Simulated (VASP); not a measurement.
# The cost of calculations on CsRb3

The system is a crystal of composition CsRb3. A run at the r²SCAN level (4 atoms, 4×4×4 k mesh) took 6.7 min in VASP, with 1 MPI rank on an Intel Xeon. Every run below took under ten minutes.

Cell: 4 atoms, space group Fm-3m, edges of 8.271 Å, angles of 60°, 100.02 Å³ per atom. Single points, run with VASP 6.6.1. Settings: no spin polarisation.

| Method | Basis | k mesh | Gap (eV) | Pressure (GPa) | Wall time | Hardware |
| --- | --- | --- | --- | --- | --- | --- |
| LDA | PAW (Cs_sv, Rb_sv), 500 eV | 6×6×6 | none | −0.5 | 2.8 min | 1 MPI rank, Intel Xeon Platinum 8481C (Sapphire Rapids) |
| PBE | PAW (Cs_sv, Rb_sv), 520 eV | 4×4×4 | none | −0.1 | 41 s | 1 MPI rank, AMD EPYC 9R45 (Zen 5) |
| r²SCAN | PAW (Cs_sv, Rb_sv), 550 eV | 4×4×4 | none | 0.0 | 6.7 min | 1 MPI rank, Intel Xeon |

No ratio to PBE is drawn for r²SCAN, since the runs differ in hardware and settings. The time of r²SCAN includes a first step with PBE, which took 88 s.

Each step of the r²SCAN run was launched with `mpirun -np 1 vasp_std > vasp.out`.

Each time is the wall time of a single run on a shared host, where other jobs can slow it. The results hold for the settings shown, and need not be converged.
